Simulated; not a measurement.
# AgInO2: results and run times by method

The system is a crystal of composition AgInO2. A run at the HSE06 level (4 atoms, 6×6×6 k mesh) took 51 s, on one NVIDIA H100 GPU and 2 threads of an AMD EPYC 7R13 (Zen 3).

Starting cell: 4 atoms, space group R-3m, edges of 6.644 Å, angles of 29.1°, 15.31 Å³ per atom. Relaxations of cell and atoms, computed with an electronic-structure code. Settings: a 12×12×12 k mesh; no spin polarisation. Hardware for each run: 1 thread of an Arm Neoverse V1.
- PBE-D3(BJ) (plane waves to 420 eV with PAW): 1.7 min; relaxed volume 14.96 Å³/atom, gap 0.27 eV
- r²SCAN (plane waves to 500 eV with PAW): 3.1 min; relaxed volume 14.76 Å³/atom, gap 0.73 eV

No cost ratio is given, since the runs differ in settings.

Another cell: 4 atoms, space group R-3m, edges of 6.595 Å, angles of 28.8°, 14.75 Å³ per atom. Single point with forces, stress, bands on a path and fields on a grid, run with an electronic-structure code. Settings: plane waves to 420 eV with PAW; a 6×6×6 k mesh; no spin polarisation. HSE06 took 51 s on one NVIDIA H100 GPU and 2 threads of an AMD EPYC 7R13 (Zen 3). Result: gap 1.63 eV, pressure 0.2 GPa, largest force 0.043 eV/Å.

The r²SCAN run was launched with `dft run input.yaml --threads 1 --pin off --max-ram 2560MiB --backend cpu --events-out ev --progress --plain --runs-dir out`.

Each time is the wall time of a single run on a shared host, where other jobs can slow it. Other jobs may have used the GPU too. The program was a development build of December 2026, and later builds may differ in speed. Gaps are read on the k mesh, which can miss the band edges. The results hold for the settings shown, and need not be converged.
